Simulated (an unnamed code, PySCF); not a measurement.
# What r²SCAN and CCSD(T) cost for C4H9FGe

C4H9FGe (SMILES [CH3][GeH]1[CH2]C(F)[CH2]1) has 15 atoms, and is taken here as neutral and with spin multiplicity 1. A run at the CCSD(T)/def2-SVP level (147 basis functions) needed 62 s in the unnamed code, on 4 threads of an Arm Neoverse N1.

Neighbour distances include: Ge–C 1.96 to 2.00 Å, C–F 1.39 Å, C–C 1.54 Å, Ge–H 1.54 Å. Single points, computed with the unnamed code. Hardware for each run: 4 threads of an Arm Neoverse N1.

| Method | Basis | Energy (hartree) | Correlation energy (hartree) | Wall time | Notes |
| --- | --- | --- | --- | --- | --- |
| MP2 | def2-TZVPP (329 functions) | −2332.79469 | −1.19776 | 14 s | 14 frozen orbitals |
| CCSD(T) | def2-SVP (147 functions) | −2332.09369 | −1.06025 | 62 s | 14 frozen orbitals |

No ratio is drawn from the two times, since the runs differ in settings.

Another geometry was used too. Neighbour distances include: Ge–C 1.99 to 2.00 Å, C–F 1.39 Å, C–C 1.53 Å, Ge–H 1.51 Å. TDDFT calculation with polarisability, computed with PySCF 2.14.0 (with in-house routines). Settings: def2-SVPD (213 functions); density fitting; PBE0 (6 singlets and 2 triplets). Result: lowest singlet excitation 7.10 eV, HOMO–LUMO gap 8.42 eV.

Another geometry was used too. Neighbour distances include: Ge–C 1.98 to 2.00 Å, C–F 1.38 Å, C–C 1.54 Å, Ge–H 1.52 Å. Single point, computed with the unnamed code. Settings: def2-SVP (147 functions); no search from other starts. r²SCAN-D4 took 3.6 s on 4 threads of an Arm Neoverse N1. Result: energy −2334.06438 hartree.

The CCSD(T)/def2-SVP run was launched with `dft run input.yaml --threads 4 --pin off --max-ram 7830MiB --events-out events.jsonl --progress --plain --runs-dir runs`.

Times are wall-clock times, each measured once on a shared host, where other jobs can slow it. The unnamed code was a development build of December 2026, and later builds may differ in speed. Unless noted, its times include a search for a lower state from other starts. Results belong to these settings; their convergence is not shown here.
